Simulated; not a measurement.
# Timings for CH7BN: HF and r²SCAN

CH7BN (SMILES N.[BH2-]=C) has 10 atoms, and is taken here with a charge of −1 and with spin multiplicity 1. A run at the r²SCAN-D4/def2-SVPD level (116 basis functions) needed 1.5 s, on 2 threads of an Arm Neoverse V2. Every run below took under ten seconds.

Neighbour distances: B–C 1.45 Å, N–H 1.02 to 1.08 Å, C–H 1.09 Å, B–H 1.21 Å. No bond of normal length joins CH4B and NH3, which come within 1.82 Å. Single points, computed with an electronic-structure code. Hardware for each run: 2 threads of an Arm Neoverse V2.
- r²SCAN-D4 (def2-SVPD, 116 functions; no search from other starts): 1.5 s; energy −121.74132 hartree
- HF (STO-3G, 22 functions): 0.06 s; energy −119.37017 hartree

No cost ratio is given, since the runs differ in settings.

The r²SCAN-D4/def2-SVPD run was launched with `dft run input.yaml --threads 2 --pin off --max-ram 4350MiB --events-out events.jsonl --progress --plain --runs-dir runs`.

Times are wall-clock times, each measured once on a host shared with other jobs, which makes it rough. The times of the program are those of a development build of December 2026. Unless noted, its times include a search for a lower state from other starts. The results hold for the settings shown, and need not be converged.
